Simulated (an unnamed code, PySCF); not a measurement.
How long does CCSD(T) take for C3H11GeN?

C3H11GeN (SMILES [CH3][Ge]([CH3])([CH3])[NH2]) has 16 atoms, and is taken here as neutral and with spin multiplicity 1. A run at the CCSD(T)/def2-SVP level (143 basis functions) took 29 s in the unnamed code, on 4 threads of an Arm Neoverse V1.

Neighbour distances: Ge–N 1.85 Å, Ge–C 1.95 to 1.96 Å, N–H 1.01 Å, C–H 1.09 Å. Single points, computed with the unnamed code. Hardware for each run: 4 threads of an Arm Neoverse V1.

Method     Basis                       Energy (hartree)  Correlation energy (hartree)  HOMO–LUMO gap (eV)  Dipole (D)  Wall time  Notes
LDA        def2-TZVPP (326 functions)  −2248.02562       –                             5.39                –           2.2 s
BLYP-D4    def2-TZVPP (326 functions)  −2252.78202       –                             5.23                –           3.8 s
B97M-V     def2-TZVPP (326 functions)  −2252.41260       –                             5.91                –           15 s
r²SCAN-D4  def2-TZVPP (326 functions)  −2252.69301       –                             6.41                0.96        8.5 s      also forces
BHLYP-D4   def2-TZVPP (326 functions)  −2252.68726       –                             9.44                –           6.5 s
HSE06-D4   def2-TZVPP (326 functions)  −2252.32776       –                             6.79                –           7.0 s
PBE0-D4    def2-TZVPP (326 functions)  −2252.33893       –                             7.56                –           7.0 s
B2PLYP     def2-TZVPP (326 functions)  −2252.27544       –                             –                   –           11 s       13 frozen orbitals
MP2        def2-TZVPP (326 functions)  −2250.95527       −1.02167                      –                   –           8.5 s      13 frozen orbitals
RPA@PBE    def2-TZVPP (326 functions)  −2251.54629       −1.67584                      –                   –           16 s       13 frozen orbitals
CCSD(T)    def2-SVP (143 functions)    −2250.39346       −0.92756                      –                   –           29 s       13 frozen orbitals

On like hardware and at like settings, B2PLYP/def2-TZVPP took about 4.9 times as long as LDA/def2-TZVPP, MP2/def2-TZVPP about 3.9 times and RPA@PBE/def2-TZVPP about 7.2 times. No ratio to LDA/def2-TZVPP is drawn for r²SCAN-D4/def2-TZVPP or CCSD(T)/def2-SVP, since the runs differ in settings.

Neighbour distances: Ge–N 1.85 Å, Ge–C 1.95 to 1.96 Å, N–H 1.01 Å, C–H 1.09 Å. Single points, computed with PySCF 2.14.0. Settings: density fitting. Each one ran with 2 threads of an Arm Neoverse V2.

Method     Basis                       Energy (hartree)  Correlation energy (hartree)  HOMO–LUMO gap (eV)  Dipole (D)  Notes
PBE-D4     def2-TZVPP (326 functions)  −2252.25371       –                             5.37                0.92
r²SCAN-D4  def2-TZVPP (326 functions)  −2252.69311       –                             6.41                0.96
B3LYP-D4   def2-TZVPP (326 functions)  −2252.88329       –                             6.98                0.98
PBE-QIDH   def2-TZVPP (326 functions)  −2251.98541       –                             –                   –           13 frozen orbitals
MP2        def2-TZVPP (326 functions)  −2250.95502       −1.02148                      –                   –           13 frozen orbitals
CCSD(T)    def2-SVP (143 functions)    −2250.39370       −0.92791                      –                   –           13 frozen orbitals

The CCSD(T)/def2-SVP (unnamed code) run was launched with:
    dft run in.yaml --threads 4 --pin off --events-out ev --progress --plain --max-ram 11315MiB

Each time is the wall time of a single run on a host shared with other jobs, which makes it rough. The times of the unnamed code are those of a development build of December 2026. Unless noted, its times include a search for a lower state from other starts. Results belong to these settings; their convergence is not shown here.
